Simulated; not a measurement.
# SrGa3: results and run times by method

The system is a crystal of composition SrGa3. A run at the r²SCAN level (4 atoms, 8×8×8 k mesh) finished in 11 s, on 2 threads of an Arm Neoverse V1. Every run below took under a minute.

Cell: 4 atoms, space group Pm-3m, edges of 4.528 Å, angles of 90°, 23.22 Å³ per atom. Single points with forces, stress and populations, computed with an electronic-structure code. Settings: an 8×8×8 k mesh; no spin polarisation. Hardware for each run: 2 threads of an Arm Neoverse V1.

| Method | Basis | Gap (eV) | Pressure (GPa) | Wall time | Notes |
| --- | --- | --- | --- | --- | --- |
| LDA | PAW, 420 eV | none | −4.3 | 3.7 s |  |
| PBEsol | PAW, 420 eV | none | −2.7 | 3.6 s |  |
| r²SCAN | PAW, 500 eV | none | −1.2 | 11 s | also fields on a grid |

No ratio to LDA is drawn for r²SCAN, since the runs differ in settings.

Starting cell: 4 atoms, space group Pm-3m, edges of 4.310 Å, angles of 90°, 20.02 Å³ per atom. Relaxation of cell and atoms, run with an electronic-structure code. Further output: DOS, Bader charges, populations and fields on a grid. Settings: plane waves to 500 eV with PAW; an 8×8×8 k mesh; no spin polarisation; started from an earlier run. r²SCAN took 46 s on 2 threads of an Arm Neoverse V1. Result: relaxed volume 22.56 Å³/atom, no gap.

The r²SCAN (single point) run was launched with `dft run input.yaml --threads 2 --pin off --max-ram 2662MiB --backend cpu --events-out ev --progress --plain --runs-dir out`.

Times are wall-clock times, each measured once on a shared host, where other jobs can slow it. The program was a development build of December 2026, and later builds may differ in speed. The results hold for the settings shown, and need not be converged.
